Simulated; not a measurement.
The cost of calculations on Bi2TeSe2

The system is a crystal of composition Bi2TeSe2. A run at the G₀W₀@PBE level (5 atoms, 4×4×4 k mesh) took 73 s, on one NVIDIA H100 GPU and 2 threads of an AMD EPYC 7R13 (Zen 3).

Cell: 5 atoms, space group R-3m, edges of 10.008 Å, angles of 24.1°, 29.43 Å³ per atom. Single points, run with an electronic-structure code. Settings: no spin polarisation.

Method      Basis              k mesh  Gap (eV)  Pressure (GPa)  Largest force (eV/Å)  Wall time  Hardware                                            Notes
PBE         all-electron LAPW  4×4×4   0.50      4.6             1.856                 13 s       4 threads, Intel Xeon at 2.7 GHz                    also forces and stress
r²SCAN      PAW, 500 eV        6×6×6   0.75      3.8             2.029                 31 s       1 thread, Arm Neoverse V1                           also forces and stress
HSE06       PAW, 420 eV        6×6×6   0.89      2.9             2.077                 3.3 min    1 × NVIDIA H100 + 2 threads, AMD EPYC 7R13 (Zen 3)  also forces, stress and bands on a path
PBE0        PAW, 420 eV        4×4×4   1.44      2.8             2.159                 3.2 min    2 threads, Intel Xeon at 2.7 GHz                    also forces and stress
PBE0        PAW, 420 eV        6×6×6   1.40      2.9             2.138                 3.1 min    1 × NVIDIA H100 + 2 threads, AMD EPYC 7R13 (Zen 3)  also forces, stress, bands on a path and fields on a grid
G₀W₀@HSE06  PAW, 420 eV        4×4×4   0.83      –               –                     2.0 min    1 × NVIDIA H100 + 2 threads, AMD EPYC 7R13 (Zen 3)  334 empty bands; screening to 100 eV; contour deformation
G₀W₀@PBE    PAW, 420 eV        4×4×4   0.69      –               –                     73 s       1 × NVIDIA H100 + 2 threads, AMD EPYC 7R13 (Zen 3)  334 empty bands; screening to 100 eV; contour deformation

No ratio to PBE is drawn for the higher levels, since the runs differ in hardware and settings. The 0.83 eV of G₀W₀@HSE06 is a quasiparticle gap; its starting point has 0.89 eV. The forces show that the atoms are well away from equilibrium.

The starting cell is the same as above. Relaxations of cell and atoms, run with an electronic-structure code. Settings: a 7×7×7 k mesh; no spin polarisation. Each one ran with 1 thread of an Intel Xeon at 2.3 GHz.

Method  Basis        Relaxed volume (Å³/atom)  Gap (eV)  Wall time
PBE     PAW, 420 eV  33.22                     0.91      2.3 min
r²SCAN  PAW, 500 eV  32.04                     1.15      3.6 min

No cost ratio is given, since the runs differ in settings.

The r²SCAN (relaxation) run was launched with:
    dft run input.yaml --threads 1 --pin off --max-ram 3584MiB --backend cpu --events-out ev --progress --plain --runs-dir out

Each time is the wall time of a single run on a shared host, where other jobs can slow it. Other jobs may have used the GPU too. The times of the program are those of a development build of December 2026. Gaps are read on the k mesh, which can miss the band edges. Results belong to these settings; their convergence is not shown here.
